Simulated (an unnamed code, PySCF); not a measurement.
# C2HFZn: results and run times by method

C2HFZn has 5 atoms, and is taken here with a charge of +1 and with spin multiplicity 2. A run at the PBE0/def2-TZVPD level (174 basis functions) needed 44 s in the unnamed code, on 1 thread of an Arm Neoverse V2.

Neighbour distances: Zn–F 1.75 Å, Zn–C 1.86 Å, C–C 1.21 Å, C–H 1.07 Å. Single point, computed with the unnamed code. Settings: def2-TZVPD (174 functions); unrestricted. PBE0 took 44 s on 1 thread of an Arm Neoverse V2. Result: energy −1955.25235 hartree.

Another geometry was used too. Neighbour distances: Zn–F 1.68 Å, Zn–C 1.89 Å, C–C 1.20 Å, C–H 1.05 Å. Single point, run with PySCF 2.14.0. Settings: 6-31G* (78 functions); unrestricted HF. Result: energy −1952.87989 hartree.

The PBE0/def2-TZVPD run was launched with `dft run input.yaml --threads 1 --pin off --max-ram 2610MiB --events-out events.jsonl --progress --plain --runs-dir runs`.

Times are wall-clock times, each measured once on a host shared with other jobs, which makes it rough. The unnamed code was a development build of December 2026, and later builds may differ in speed. Unless noted, its times include a search for a lower state from other starts. Results belong to these settings; their convergence is not shown here.
